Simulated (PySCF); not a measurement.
C7H9F at 2 levels of theory: results, times and hardware

C7H9F (SMILES C=CC(=C)C=CCF) has 17 atoms, and is taken here as neutral and with spin multiplicity 1. An NMR calculation at the PBE0/pcSseg-1 level (181 basis functions) needed 23 s in PySCF, on 1 thread of an Arm Neoverse V1. Every run below took under a minute.

Neighbour distances: C–F 1.37 Å, C–C 1.33 to 1.49 Å, C–H 1.08 to 1.10 Å. NMR calculations with field gradients, run with PySCF 2.14.0 (with in-house routines). Settings: pcSseg-1 (181 functions); density fitting. Each run used 1 thread of an Arm Neoverse V1.

Method  Mean C shielding (ppm)  Mean H shielding (ppm)  HOMO–LUMO gap (eV)  Wall time  Notes
revPBE  56.5                    25.92                   3.66                39 s       also a triplet excitation
PBE0    57.8                    25.85                   5.53                23 s

No ratio is drawn from the two times, since the runs differ in settings.

Each time is the wall time of a single run on a host shared with other jobs, which makes it rough. Results belong to these settings; their convergence is not shown here.
